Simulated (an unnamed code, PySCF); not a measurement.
# C5H12O: results and run times by method

C5H12O (SMILES CC(C)CCO) has 18 atoms, and is taken here as neutral and with spin multiplicity 1. A run at the CCSD(T)/def2-TZVPP level (354 basis functions) needed 20 s in the unnamed code, on one NVIDIA H100 GPU and 2 threads of an AMD EPYC 7R13 (Zen 3).

Neighbour distances: C–O 1.41 Å, C–C 1.52 to 1.53 Å, O–H 0.96 Å, C–H 1.09 to 1.10 Å. Single points, computed with the unnamed code. Each one ran with one NVIDIA H100 GPU and 2 threads of an AMD EPYC 7R13 (Zen 3).

| Method | Basis | Energy (hartree) | Correlation energy (hartree) | HOMO–LUMO gap (eV) | Dipole (D) | Wall time | Notes |
| --- | --- | --- | --- | --- | --- | --- | --- |
| LDA | def2-TZVPP (354 functions) | −270.66274 | – | 6.18 | – | 2.7 s |  |
| revPBE-D4 | def2-TZVPP (354 functions) | −273.03811 | – | 6.24 | – | 3.2 s |  |
| B97M-V | def2-TZVPP (354 functions) | −273.07023 | – | 6.91 | – | 4.5 s |  |
| r²SCAN-D4 | def2-TZVPP (354 functions) | −272.92574 | – | 7.26 | 1.44 | 3.4 s | also forces |
| HSE06-D4 | def2-TZVPP (354 functions) | −272.75435 | – | 7.90 | – | 4.1 s |  |
| LC-ωPBE | def2-TZVPP (354 functions) | −272.92899 | – | 13.57 | – | 4.1 s |  |
| PBE0-D4 | def2-TZVPP (354 functions) | −272.77143 | – | 8.68 | – | 2.9 s |  |
| PBE-QIDH | def2-TZVPP (354 functions) | −272.72803 | – | – | – | 6.0 s | 6 frozen orbitals |
| MP2 | def2-QZVPP (702 functions) | −272.50636 | −1.20050 | – | – | 7.5 s | 6 frozen orbitals |
| RPA@PBE | def2-TZVPP (354 functions) | −273.09609 | −1.86126 | – | – | 4.9 s | 6 frozen orbitals |
| CCSD(T) | def2-TZVPP (354 functions) | −272.52295 | −1.22998 | – | – | 20 s | 6 frozen orbitals |

No ratio to LDA/def2-TZVPP is drawn for the higher levels, because of different settings or a GPU on a shared host.

Another geometry was used too. Neighbour distances: C–O 1.41 Å, C–C 1.53 Å, O–H 0.96 Å, C–H 1.09 to 1.10 Å. Single points, run with PySCF 2.14.0. Settings: 6-31G* (108 functions). Hardware for each run: 1 thread of an Intel Xeon at 2.7 GHz.

| Method | Energy (hartree) | Correlation energy (hartree) | HOMO–LUMO gap (eV) | Dipole (D) | Notes |
| --- | --- | --- | --- | --- | --- |
| PBE | −272.59257 | – | 6.95 | 1.42 |  |
| r²SCAN | −272.79182 | – | 7.96 | 1.49 |  |
| B3LYP | −272.96914 | – | 9.05 | 1.48 |  |
| B2PLYP | −272.62971 | – | – | – | 6 frozen orbitals |
| CCSD(T) | −272.09838 | −0.92287 | – | – | 6 frozen orbitals |

The CCSD(T)/def2-TZVPP run was launched with `dft run in.yaml --threads 2 --pin off --events-out ev --progress --plain --max-ram 22528MiB --backend cuda --devices 0, --max-vram 18GiB`.

Times are wall-clock times, each measured once on a host shared with other jobs, which makes it rough. Other jobs may have used the GPU too. The unnamed code was a development build of December 2026, and later builds may differ in speed. Unless noted, its times include a search for a lower state from other starts. Results belong to these settings; their convergence is not shown here.
